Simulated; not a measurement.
# Timings for C3H8MgO: r²SCAN and PBE0

C3H8MgO (SMILES CC[CH2][Mg][OH]) has 13 atoms, and is taken here as neutral and with spin multiplicity 3, which need not be its ground state. A run at the PBE0/def2-TZVPD level (258 basis functions) needed 57 s, on 2 threads of an Intel Xeon at 2.5 GHz (Skylake/Cascade Lake).

Neighbour distances include: Mg–O 1.77 Å, Mg–C 2.10 Å, C–C 1.52 to 1.53 Å, O–H 0.95 Å. Single point, run with an electronic-structure code. Settings: def2-TZVPD (258 functions); unrestricted. PBE0 took 57 s on 2 threads of an Intel Xeon at 2.5 GHz (Skylake/Cascade Lake). Result: energy −394.05278 hartree.

Another geometry was used too. Neighbour distances include: Mg–O 1.70 Å, Mg–C 2.08 Å, C–C 1.51 to 1.52 Å, O–H 0.95 Å. Single point, computed with an electronic-structure code. Settings: def2-SVP (114 functions); unrestricted; no search from other starts. r²SCAN-D4 took 15 s on 2 threads of an Intel Xeon at 2.5 GHz (Skylake/Cascade Lake). Result: energy −393.97806 hartree.

The PBE0/def2-TZVPD run was launched with `dft run input.yaml --threads 2 --pin off --max-ram 4350MiB --events-out events.jsonl --progress --plain --runs-dir runs`.

Each time is the wall time of a single run on a host shared with other jobs, which makes it rough. The program was a development build of December 2026, and later builds may differ in speed. Unless noted, its times include a search for a lower state from other starts. The results hold for the settings shown, and need not be converged.
